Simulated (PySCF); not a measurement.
# What B97-D and B3LYP cost for C2H3Cl3O

C2H3Cl3O (SMILES OCC(Cl)(Cl)Cl) has 9 atoms, and is taken here as neutral and with spin multiplicity 1. An NMR calculation at the B3LYP/pcSseg-2 level (279 basis functions) finished in 55 s in PySCF, on 1 thread of an Arm Neoverse N1.

Neighbour distances include: C–Cl 1.77 to 1.79 Å, C–O 1.38 Å, C–C 1.53 Å, O–H 0.97 Å. NMR calculations, computed with PySCF 2.14.0 (with in-house routines). Settings: pcSseg-2 (279 functions); density fitting. Each one ran with 1 thread of an Arm Neoverse N1.
- B97-D: 72 s; mean C shielding 69.5 ppm, mean H shielding 28.09 ppm, HOMO–LUMO gap 5.22 eV
- KT3: 72 s; mean C shielding 75.0 ppm, mean H shielding 28.08 ppm, HOMO–LUMO gap 5.20 eV
- B3LYP: 55 s; mean C shielding 71.1 ppm, mean H shielding 28.19 ppm, HOMO–LUMO gap 7.31 eV
- PBE0: 58 s; mean C shielding 79.3 ppm, mean H shielding 28.08 ppm, HOMO–LUMO gap 7.83 eV
- mPW1PW91: 58 s; mean C shielding 78.5 ppm, mean H shielding 28.13 ppm, HOMO–LUMO gap 7.85 eV

At the same numerical settings on the same kind of machine, PBE0 took about 0.81 times as long as B97-D. A ratio under one can come from fewer iterations or a quieter host.

Each time is the wall time of a single run on a shared host, where other jobs can slow it. The results hold for the settings shown, and need not be converged.
